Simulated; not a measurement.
What r²SCAN and PBE0 cost for Si2SbPH6

Si2SbPH6 (SMILES [SiH2]1P[SiH2][SbH]1) has 10 atoms, and is taken here as neutral and with spin multiplicity 3, which need not be its ground state. A run at the PBE0/def2-TZVPD level (239 basis functions) needed 39 s, on 2 threads of an Intel Xeon 6975P-C (Granite Rapids). Every run below took under a minute.

Neighbour distances include: Si–Sb 2.60 Å, Si–P 2.29 Å, Sb–H 1.72 Å, P–H 1.43 Å. Single point, computed with an electronic-structure code. Settings: def2-TZVPD (239 functions); unrestricted; core potential. PBE0 took 39 s on 2 threads of an Intel Xeon 6975P-C (Granite Rapids). Result: energy −1163.74881 hartree.

Another geometry was used too. Neighbour distances include: Si–Sb 2.59 Å, Si–P 2.25 Å, Sb–H 1.70 Å, P–H 1.38 Å. Single point, computed with an electronic-structure code. Settings: def2-SVP (110 functions); unrestricted; no search from other starts; core potential. r²SCAN-D4 took 3.6 s on 2 threads of an Intel Xeon 6975P-C (Granite Rapids). Result: energy −1163.80545 hartree.

The PBE0/def2-TZVPD run was launched with:
    dft run input.yaml --threads 2 --pin off --max-ram 4350MiB --events-out events.jsonl --progress --plain --runs-dir runs

Each time is the wall time of a single run on a shared host, where other jobs can slow it. The program was a development build of December 2026, and later builds may differ in speed. Unless noted, its times include a search for a lower state from other starts. The results hold for the settings shown, and need not be converged.
